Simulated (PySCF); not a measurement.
# What PBE and B3LYP cost for C2H6OSSi

C2H6OSSi (SMILES C=CS[SiH2]O) has 11 atoms, and is taken here as neutral and with spin multiplicity 1. An NMR calculation at the B3LYP/pcSseg-2 level (278 basis functions) needed 31 s in PySCF, on 1 thread of an Arm Neoverse V1. Every run below took under a minute.

Neighbour distances include: Si–S 2.16 Å, C–S 1.76 Å, Si–O 1.66 Å, C–C 1.34 Å. NMR calculations, run with PySCF 2.14.0 (with in-house routines). Settings: pcSseg-2 (278 functions); density fitting. Each run used 1 thread of an Arm Neoverse V1.
- KT2: 45 s; mean C shielding 57.0 ppm, mean H shielding 26.30 ppm, HOMO–LUMO gap 4.42 eV
- PBE: 45 s; mean C shielding 46.2 ppm, mean H shielding 26.19 ppm, HOMO–LUMO gap 4.40 eV
- B3LYP: 31 s; mean C shielding 44.0 ppm, mean H shielding 26.51 ppm, HOMO–LUMO gap 6.00 eV
- B97-2: 31 s; mean C shielding 51.2 ppm, mean H shielding 26.49 ppm, HOMO–LUMO gap 6.17 eV
- PBE0: 31 s; mean C shielding 48.8 ppm, mean H shielding 26.31 ppm, HOMO–LUMO gap 6.44 eV

At the same numerical settings on the same kind of machine, PBE0 took about 0.69 times as long as PBE. A ratio under one can come from fewer iterations or a quieter host.

Times are wall-clock times, each measured once on a shared host, where other jobs can slow it. Results belong to these settings; their convergence is not shown here.
